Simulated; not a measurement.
# C2H5BeBr: results and run times by method

C2H5BeBr (SMILES [BeH][CH2]CBr) has 9 atoms, and is taken here as neutral and with spin multiplicity 1. A run at the CCSD(T)/def2-TZVP level (159 basis functions) took 43 s, on 2 threads of an Arm Neoverse V2.

Neighbour distances include: C–Br 2.00 Å, C–C 1.51 Å, Be–C 1.74 Å, C–H 1.09 to 1.10 Å. Single points, computed with an electronic-structure code. Each run used 2 threads of an Arm Neoverse V2.
- r²SCAN-D4 (def2-SVP, 94 functions; no search from other starts): 1.5 s; energy −2667.64478 hartree
- HF (STO-3G, 38 functions): 0.15 s; energy −2636.81331 hartree

No cost ratio is given, since the runs differ in settings.

Another geometry was used too. Neighbour distances include: C–Br 2.00 Å, C–C 1.51 Å, Be–C 1.69 Å, C–H 1.10 to 1.11 Å. Single point, run with an electronic-structure code. Settings: def2-TZVP (159 functions). CCSD(T) (11 frozen orbitals) took 43 s on 2 threads of an Arm Neoverse V2. Result: energy −2666.46481 hartree, correlation energy −0.75050 hartree.

The CCSD(T)/def2-TZVP run was launched with `dft run input.yaml --threads 2 --pin off --max-ram 4350MiB --events-out events.jsonl --progress --plain --runs-dir runs`.

Times are wall-clock times, each measured once on a host shared with other jobs, which makes it rough. The program was a development build of December 2026, and later builds may differ in speed. Unless noted, its times include a search for a lower state from other starts. The results hold for the settings shown, and need not be converged.
